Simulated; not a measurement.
# The cost of calculations on TaNH5O2F3

TaNH5O2F3 has 12 atoms, and is taken here as neutral and with spin multiplicity 1. A geometry optimisation at the PBE0/def2-SVP level (141 basis functions) took 40 s, on 4 threads of an Arm Neoverse V2. Every run below took under five minutes.

Neighbour distances at the start: Ta–F 1.89 to 1.92 Å, Ta–O 1.86 to 1.88 Å, O–H 0.96 Å, N–H 1.02 to 1.04 Å. No bond of normal length joins TaH2O2F3 and NH3, which come within 2.12 Å. Geometry optimisation, run with an electronic-structure code. Settings: def2-SVP (141 functions); core potential. PBE0 took 40 s on 4 threads of an Arm Neoverse V2. Result: energy −564.19665 hartree, dipole 4.46 D.

Neighbour distances at the start: Ta–F 1.87 to 1.92 Å, Ta–O 1.90 Å, O–H 0.97 Å, N–H 1.02 to 1.04 Å. No bond of normal length joins TaH2O2F3 and NH3, which come within 2.13 Å. Geometry optimisation, run with an electronic-structure code. Settings: def2-SVP (141 functions); core potential. B3LYP took 1.9 min on 4 threads of an Arm Neoverse V1. Result: energy −564.73797 hartree, dipole 5.91 D.

The PBE0 run was launched with `dft run input.yaml --threads 4 --pin off --max-ram 5120MiB --backend cpu --events-out ev --progress --plain --runs-dir out`.

Times are wall-clock times, each measured once on a host shared with other jobs, which makes it rough. The program was a development build of December 2026, and later builds may differ in speed. Unless noted, its times include a search for a lower state from other starts. Results belong to these settings; their convergence is not shown here.
